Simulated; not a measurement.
# Na2ClF: results and run times by method

The system is a crystal of composition Na2ClF. A run at the G₀W₀@PBE level (4 atoms, 4×4×4 k mesh) needed 98 s, on 2 threads of an AMD EPYC 7R43 (Zen 3). Every run below took under five minutes.

Cell: 4 atoms, space group P4/mmm, edges of 3.705, 3.705 and 5.200 Å, angles of 90°, 17.85 Å³ per atom. Single points, run with an electronic-structure code. Settings: no spin polarisation. Each run used 2 threads of an AMD EPYC 7R43 (Zen 3).
- PBE (plane waves to 420 eV with PAW; 8×8×6 mesh; also forces, stress, bands on a path and fields on a grid): 4.3 s; gap 5.34 eV, pressure 1.7 GPa
- r²SCAN (plane waves to 500 eV with PAW; 8×8×6 mesh; also forces, stress and bands on a path): 7.7 s; gap 6.13 eV, pressure 0.0 GPa
- HSE06 (plane waves to 420 eV with PAW; 6×6×4 mesh; also forces, stress and bands on a path): 88 s; gap 7.01 eV, pressure 0.8 GPa
- PBE0 (plane waves to 420 eV with PAW; 6×6×4 mesh; also forces, stress and bands on a path): 73 s; gap 7.75 eV, pressure 0.7 GPa
- G₀W₀@PBE (plane waves to 420 eV with PAW; 4×4×4 mesh; 213 empty bands; screening to 120 eV; contour deformation): 98 s; gap 8.49 eV

No ratio to PBE is drawn for the higher levels, since the runs differ in settings. The 8.49 eV of G₀W₀@PBE is a quasiparticle gap; its starting point has 5.34 eV.

Starting cell: 4 atoms, space group P4/mmm, edges of 3.769, 3.769 and 5.288 Å, angles of 90°, 18.78 Å³ per atom. Relaxation of cell and atoms, run with an electronic-structure code. Settings: plane waves to 500 eV with PAW; a 6×6×4 k mesh; no spin polarisation. r²SCAN took 16 s on 2 threads of an AMD EPYC 7R43 (Zen 3). Result: relaxed volume 17.85 Å³/atom, gap 6.13 eV.

The G₀W₀@PBE run was launched with `dft run input.yaml --threads 2 --pin off --max-ram 2211MiB --backend cpu --events-out ev --progress --plain --runs-dir out`.

Each time is the wall time of a single run on a host shared with other jobs, which makes it rough. The times of the program are those of a development build of December 2026. Gaps are read on the k mesh, which can miss the band edges. Results belong to these settings; their convergence is not shown here.
